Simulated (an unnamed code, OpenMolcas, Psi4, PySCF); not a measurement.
# How long does CCSD(T) take for SF3?

SF3 has 4 atoms, and is taken here as neutral and with spin multiplicity 2. A run at the CCSD(T)/def2-TZVPP level (135 basis functions) finished in 69 s in the unnamed code, on 1 thread of an AMD EPYC 9R45 (Zen 5).

Neighbour distances: S–F 1.61 to 1.69 Å. Single points, run with the unnamed code. Settings: def2-TZVPP (135 functions); unrestricted. Each run used 1 thread of an AMD EPYC 9R45 (Zen 5).

| Method | Energy (hartree) | Correlation energy (hartree) | Wall time | Notes |
| --- | --- | --- | --- | --- |
| PBE | −697.36698 | – | 1.5 s |  |
| SVWN5 | −694.57170 | – | 0.78 s |  |
| r²SCAN | −697.65476 | – | 3.0 s |  |
| HF | −695.88315 | – | 1.2 s |  |
| B3LYP | −697.81194 | – | 2.0 s |  |
| CAM-B3LYP | −697.74158 | – | 2.5 s |  |
| ωB97M-V | −697.70289 | – | 6.0 s |  |
| B2PLYP | −697.51072 | – | 3.6 s | 8 frozen orbitals |
| MP2 | −696.82274 | −0.93958 | 1.5 s | 8 frozen orbitals |
| RPA@PBE | −697.23950 | −1.43425 | 3.3 s | 8 frozen orbitals |
| CCSD(T) | −696.86365 | −0.98050 | 69 s | 8 frozen orbitals |

No ratio to PBE is drawn for the higher levels, because of different settings or searches for a lower state. MP2 gives 96 % of the correlation energy of CCSD(T).

Another geometry was used too. Neighbour distances: S–F 1.50 Å. Single points, run with Psi4 1.11. Settings: 6-311+G** (96 functions); unrestricted.

| Method | Energy (hartree) | Correlation energy (hartree) | Dipole (D) | Notes |
| --- | --- | --- | --- | --- |
| BLYP | −697.60736 | – | 0.27 | also forces |
| TPSS | −697.66218 | – | 0.29 | also forces |
| HF | −695.71435 | – | 0.32 | also forces |
| BHLYP | −697.49533 | – | 0.25 | also forces |
| DSD-PBEP86 | −696.84143 | – | – | 8 frozen orbitals; density fitting for correlation |
| MP2 | −696.46972 | −0.75537 | – | 8 frozen orbitals |
| MP3 | −696.46026 | −0.74591 | – | 8 frozen orbitals |
| CCSD | −696.47601 | −0.76165 | – | 8 frozen orbitals |

MP2 gives 99 % of the correlation energy of CCSD.

The geometry is the same as just above. Single points, run with PySCF 2.14.0. Settings: 6-311+G** (96 functions); unrestricted. Hardware for each run: 1 thread of an Arm Neoverse V2.

| Method | Energy (hartree) | Dipole (D) | Notes |
| --- | --- | --- | --- |
| PBE | −697.18131 | 0.32 |  |
| r²SCAN | −697.47403 | 0.33 |  |
| B3LYP | −697.63136 | 0.22 |  |
| B2PLYP | −697.27665 | – | 8 frozen orbitals |

The geometry is the same as just above. Single points, run with OpenMolcas 26.06. Settings: 6-311+G** (96 functions); unrestricted. Hardware for each run: 1 thread of an Arm Neoverse V1.

| Method | Energy (hartree) | Dipole (D) |
| --- | --- | --- |
| PBE | −697.18096 | 0.32 |
| r²SCAN | −697.47402 | 0.33 |
| HF | −695.71435 | 0.32 |
| PBE0 | −697.19667 | 0.23 |

The CCSD(T)/def2-TZVPP run was launched with `dft run job.yaml --threads 1 --pin off --max-ram 3480MiB --events-out events.jsonl --progress --plain --runs-dir runs`.

Each time is the wall time of a single run on a host shared with other jobs, which makes it rough. The unnamed code was a development build of December 2026, and later builds may differ in speed. Unless noted, its times include a search for a lower state from other starts. The results hold for the settings shown, and need not be converged.
